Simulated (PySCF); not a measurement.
Timings for C3HOP: PBE, CCSD and more

C3HOP (SMILES C#CP=C=O) has 6 atoms, and is taken here as neutral and with spin multiplicity 1. A run at the CCSD/6-31G level (51 basis functions) finished in 2.9 s in PySCF, on 1 thread of an Intel Xeon at 2.7 GHz.

Neighbour distances: C–P 1.65 to 1.77 Å, C–O 1.16 Å, C–C 1.20 Å, C–H 1.05 Å. Single points, run with PySCF 2.14.0. Each run used 1 thread of an Intel Xeon at 2.7 GHz.

Method  Basis                      Energy (hartree)  Correlation energy (hartree)  HOMO–LUMO gap (eV)  Dipole (D)  Wall time  Notes
BP86    def2-SVP (79 functions)    −531.18086        –                             2.77                0.43        22 s       also forces
PBE     6-311+G** (124 functions)  −531.08197        –                             2.71                0.55        47 s       also forces
HF      def2-SVP (79 functions)    −529.42409        –                             11.12               0.71        5.1 s      also forces
B3LYP   6-31G* (81 functions)      −531.38539        –                             4.35                0.55        26 s       Cartesian functions; also forces
PBE0    def2-SVP (79 functions)    −530.79081        –                             4.80                0.51        29 s       also forces
CCSD    6-31G (51 functions)       −529.99597        −0.46835                      –                   –           2.9 s      9 frozen orbitals

At the same numerical settings on the same kind of machine, PBE0/def2-SVP took about 1.3 times as long as BP86/def2-SVP. No ratio to BP86/def2-SVP is drawn for B3LYP/6-31G* or CCSD/6-31G, since the runs differ in settings.

The CCSD/6-31G run was launched with:
    OMP_NUM_THREADS=1 python calc.py

Times are wall-clock times, each measured once on a host shared with other jobs, which makes it rough. Results belong to these settings; their convergence is not shown here.
